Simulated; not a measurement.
# The cost of calculations on Na3Cl3

Na3Cl3 has 6 atoms, and is taken here with a charge of −1 and with spin multiplicity 2. A run at the CCSD(T)/def2-SVPD level (135 basis functions) finished in 82 s, on 4 threads of an Intel Xeon Platinum 8488C (Sapphire Rapids), building on an earlier run. Every run below took under five minutes.

Neighbour distances: Na–Cl 2.60 Å, Na–Na 3.45 Å. Single points, run with an electronic-structure code. Settings: unrestricted; no search from other starts. Each one ran with 4 threads of an Intel Xeon Platinum 8488C (Sapphire Rapids).

| Method | Basis | Energy (hartree) | Correlation energy (hartree) | Wall time | Notes |
| --- | --- | --- | --- | --- | --- |
| PBE-D4 | def2-TZVPD (243 functions) | −1866.96517 | – | 7.0 s | started from an earlier run; also forces |
| r²SCAN-D4 | def2-TZVPD (243 functions) | −1867.69961 | – | 11 s | started from an earlier run |
| HF | STO-3G (54 functions) | −1843.35151 | – | 0.40 s |  |
| HSE06-D4 | def2-TZVPD (243 functions) | −1867.08210 | – | 14 s | started from an earlier run |
| PBE0-D4 | def2-TZVPD (243 functions) | −1867.12055 | – | 13 s | started from an earlier run |
| r²SCAN0-D4 | def2-TZVPD (243 functions) | −1867.66982 | – | 25 s | started from an earlier run |
| MP2 | def2-TZVPD (243 functions) | −1865.55375 | −1.10158 | 10 s | 18 frozen orbitals; started from an earlier run |
| CCSD(T) | def2-SVPD (135 functions) | −1864.37814 | −0.53378 | 82 s | 18 frozen orbitals; started from an earlier run |

No ratio to PBE-D4/def2-TZVPD is drawn for the higher levels, since the runs differ in settings. The highest filled level lies above zero in at least one run, where the extra charge is then held only by the finite basis.

The CCSD(T)/def2-SVPD run was launched with `dft run in.yaml --threads 4 --pin off --events-out ev --progress --plain --max-ram 4787MiB`.

Each time is the wall time of a single run on a shared host, where other jobs can slow it. The times of the program are those of a development build of December 2026. The results hold for the settings shown, and need not be converged.
